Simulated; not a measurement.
# ZnSi2H4: results and run times by method

ZnSi2H4 (SMILES [SiH][SiH2][ZnH]) has 7 atoms, and is taken here as neutral and with spin multiplicity 1. A run at the r²SCAN-D4/def2-SVP level (87 basis functions) finished in 1.0 s, on 1 thread of an AMD EPYC 9R45 (Zen 5). Every run below took under ten seconds.

Neighbour distances: Zn–Si 2.39 Å, Si–Si 2.29 Å, Zn–H 1.60 Å, Si–H 1.49 to 1.50 Å. Single points, computed with an electronic-structure code. Hardware for each run: 1 thread of an AMD EPYC 9R45 (Zen 5).
- r²SCAN-D4 (def2-SVP, 87 functions; no search from other starts): 1.0 s; energy −2360.17309 hartree, HOMO–LUMO gap 1.36 eV
- HF (STO-3G, 40 functions): 0.84 s; energy −2330.64161 hartree

No cost ratio is given, since the runs differ in settings.

The r²SCAN-D4/def2-SVP run was launched with `dft run input.yaml --threads 1 --pin off --max-ram 2610MiB --events-out events.jsonl --progress --plain --runs-dir runs`.

Times are wall-clock times, each measured once on a shared host, where other jobs can slow it. The times of the program are those of a development build of December 2026. Unless noted, its times include a search for a lower state from other starts. Results belong to these settings; their convergence is not shown here.
